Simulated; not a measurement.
# Be3S3: results and run times by method

Be3S3 has 6 atoms, and is taken here as neutral and with spin multiplicity 1. A run at the CCSD(T)/def2-TZVPP level (183 basis functions) needed 50 s, on 2 threads of an Arm Neoverse V2, building on an earlier run. Every run below took under a minute.

Neighbour distances: Be–S 1.92 Å. Single points, computed with an electronic-structure code. Settings: no search from other starts. Each one ran with 2 threads of an Arm Neoverse V2.

| Method | Basis | Energy (hartree) | Correlation energy (hartree) | HOMO–LUMO gap (eV) | Wall time | Notes |
| --- | --- | --- | --- | --- | --- | --- |
| LDA | def2-TZVP (168 functions) | −1234.41351 | – | 3.24 | 1.1 s | started from an earlier run |
| PBE-D4 | def2-TZVP (168 functions) | −1238.52688 | – | 3.33 | 2.0 s | started from an earlier run |
| B97M-V | def2-TZVP (168 functions) | −1238.89328 | – | 3.92 | 8.5 s | started from an earlier run |
| r²SCAN-D4 | def2-TZVP (168 functions) | −1239.02392 | – | 3.92 | 5.0 s | started from an earlier run; also forces |
| HF | 6-31G (66 functions) | −1236.65056 | – | 10.96 | 0.40 s |  |
| CAM-B3LYP-D4 | def2-TZVP (168 functions) | −1239.11561 | – | 7.45 | 3.3 s | started from an earlier run |
| HSE06-D4 | def2-TZVP (168 functions) | −1238.61550 | – | 4.46 | 2.8 s | started from an earlier run |
| PBE0-D4 | def2-TZVP (168 functions) | −1238.64144 | – | 5.22 | 2.8 s | started from an earlier run |
| PBE-QIDH | def2-TZVP (168 functions) | −1238.38524 | – | – | 5.5 s | 15 frozen orbitals; started from an earlier run |
| MP2 | def2-TZVP (168 functions) | −1237.51482 | −0.69082 | – | 1.8 s | 15 frozen orbitals; started from an earlier run |
| RPA@PBE | def2-TZVP (168 functions) | −1237.95584 | −1.18275 | – | 3.9 s | 15 frozen orbitals; started from an earlier run |
| CCSD(T) | def2-TZVPP (183 functions) | −1237.61088 | −0.78681 | – | 50 s | 15 frozen orbitals; started from an earlier run |

No ratio to PBE-D4/def2-TZVP is drawn for the higher levels, because of different settings or a start from an earlier run.

The CCSD(T)/def2-TZVPP run was launched with `dft run in.yaml --threads 2 --pin off --events-out ev --progress --plain --max-ram 4352MiB`.

Times are wall-clock times, each measured once on a host shared with other jobs, which makes it rough. The program was a development build of December 2026, and later builds may differ in speed. The results hold for the settings shown, and need not be converged.
